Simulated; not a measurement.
# What PBE and CCSD(T) cost for AuS

AuS has 2 atoms, and is taken here with a charge of +1 and with spin multiplicity 1. A run at the CCSD(T)/def2-SVP level (50 basis functions) took 4.1 s, on 1 thread of an Arm Neoverse N1. Every run below took under five minutes.

Neighbour distances: Au–S 2.19 Å. Single points, computed with an electronic-structure code. Settings: def2-SVP (50 functions); unrestricted; core potential. Each one ran with 1 thread of an Arm Neoverse N1.

| Method | Energy (hartree) | Correlation energy (hartree) | Wall time | Notes |
| --- | --- | --- | --- | --- |
| PBE | −533.30208 | – | 24 s |  |
| r²SCAN | −533.45992 | – | 66 s | also forces |
| HF | −531.88283 | – | 4.2 s |  |
| B3LYP | −533.49318 | – | 17 s |  |
| PBE0 | −533.28237 | – | 13 s | also forces |
| r²SCAN0 | −533.39295 | – | 26 s |  |
| PBE-QIDH | −532.93350 | – | 14 s | 9 frozen orbitals |
| RPA@PBE | −532.36526 | −0.53658 | 30 s | 9 frozen orbitals |
| CCSD(T) | −532.28203 | −0.45825 | 4.1 s | 5 frozen orbitals; no search from other starts |

No ratio to PBE is drawn for the higher levels, because of different settings or searches for a lower state. ⟨S²⟩ of the unrestricted determinant reaches 1.02, against 0.00 for a pure spin state.

The CCSD(T) run was launched with `dft run in.yaml --threads 1 --pin off --events-out ev --progress --plain --max-ram 2393MiB`.

Times are wall-clock times, each measured once on a host shared with other jobs, which makes it rough. The program was a development build of December 2026, and later builds may differ in speed. Unless noted, its times include a search for a lower state from other starts. Results belong to these settings; their convergence is not shown here.
